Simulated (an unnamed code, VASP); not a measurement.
# The cost of calculations on MoTl2O4

The system is a crystal of composition MoTl2O4. A relaxation of cell and atoms at the r²SCAN+rVV10 level (7 atoms, 6×6×6 k mesh) took 2.2 min in the unnamed code, on 4 threads of an Arm Neoverse V1.

Starting cell: 7 atoms, space group I-42m, edges of 6.344 Å, angles of 119.3°, 119.3° and 91.2°, 26.04 Å³ per atom. Relaxation of cell and atoms, run with the unnamed code. Settings: plane waves to 500 eV with PAW; a 6×6×6 k mesh; no spin polarisation. r²SCAN+rVV10 took 2.2 min on 4 threads of an Arm Neoverse V1. Result: relaxed volume 23.70 Å³/atom, gap 1.42 eV.

The cell is the same as at the start above. Single point with forces, stress and fields on a grid, run with VASP 6.6.1. Settings: plane waves to 600 eV with PAW (Mo_sv, O, Tl_d); a 6×6×6 k mesh; no spin polarisation; PBEsol, with 1 MPI rank on an AMD EPYC (Zen 5). Result: gap 2.11 eV, pressure 0.1 GPa, largest force 0.102 eV/Å.

The r²SCAN+rVV10 run was launched with `dft run input.yaml --threads 4 --pin off --max-ram 4608MiB --backend cpu --events-out ev --progress --plain --runs-dir out`.

Each time is the wall time of a single run on a host shared with other jobs, which makes it rough. The times of the unnamed code are those of a development build of December 2026. Gaps are read on the k mesh, which can miss the band edges. The results hold for the settings shown, and need not be converged.
